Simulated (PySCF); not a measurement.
C7H12P: results and run times by method

C7H12P (SMILES CC1C=C[PH+](C)C=C1) has 20 atoms, and is taken here with a charge of +1 and with spin multiplicity 1. An NMR calculation at the PBE0/pcSseg-1 level (203 basis functions) needed 30 s in PySCF, on 1 thread of an Arm Neoverse V1. Every run below took under a minute.

Neighbour distances: C–P 1.77 to 1.80 Å, C–C 1.34 to 1.54 Å, P–H 1.42 Å, C–H 1.09 to 1.11 Å. NMR calculations, run with PySCF 2.14.0 (with in-house routines). Settings: pcSseg-1 (203 functions); density fitting. Each one ran with 1 thread of an Arm Neoverse V1.

Method  Mean C shielding (ppm)  Mean H shielding (ppm)  HOMO–LUMO gap (eV)  Wall time  Notes
B97-2   96.3                    27.33                   6.77                29 s
PBE0    95.0                    27.22                   7.10                30 s       continuum solvent, methanol

No cost ratio is given, since the runs differ in settings.

Times are wall-clock times, each measured once on a shared host, where other jobs can slow it. Results belong to these settings; their convergence is not shown here.
